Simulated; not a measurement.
# What r²SCAN and CCSD(T) cost for C6H6BCl

C6H6BCl (SMILES C=CC1=CB(Cl)C=C1) has 14 atoms, and is taken here as neutral and with spin multiplicity 1. A run at the CCSD(T)/def2-SVP level (146 basis functions) took 91 s, on 2 threads of an Intel Xeon at 2.5 GHz (Skylake/Cascade Lake). Every run below took under five minutes.

Neighbour distances: B–Cl 1.76 Å, C–C 1.35 to 1.52 Å, B–C 1.56 to 1.58 Å, C–H 1.09 to 1.10 Å. Single points, run with an electronic-structure code. Each one ran with 2 threads of an Intel Xeon at 2.5 GHz (Skylake/Cascade Lake).

| Method | Basis | Energy (hartree) | Correlation energy (hartree) | Wall time | Notes |
| --- | --- | --- | --- | --- | --- |
| MP2 | def2-TZVPP (343 functions) | −716.19691 | −1.21872 | 48 s | 12 frozen orbitals |
| CCSD(T) | def2-SVP (146 functions) | −715.63859 | −1.09338 | 91 s | 12 frozen orbitals |

No ratio is drawn from the two times, since the runs differ in settings.

Another geometry was used too. Neighbour distances: B–Cl 1.69 Å, C–C 1.33 to 1.49 Å, B–C 1.56 to 1.58 Å, C–H 1.08 Å. Single point, run with an electronic-structure code. Settings: def2-SVP (146 functions); no search from other starts. r²SCAN-D4 took 6.0 s on 2 threads of an Intel Xeon at 2.5 GHz (Skylake/Cascade Lake). Result: energy −716.76400 hartree, HOMO–LUMO gap 2.05 eV.

The CCSD(T)/def2-SVP run was launched with `dft run input.yaml --threads 2 --pin off --max-ram 5220MiB --events-out events.jsonl --progress --plain --runs-dir runs`.

Each time is the wall time of a single run on a shared host, where other jobs can slow it. The times of the program are those of a development build of December 2026. Unless noted, its times include a search for a lower state from other starts. Results belong to these settings; their convergence is not shown here.
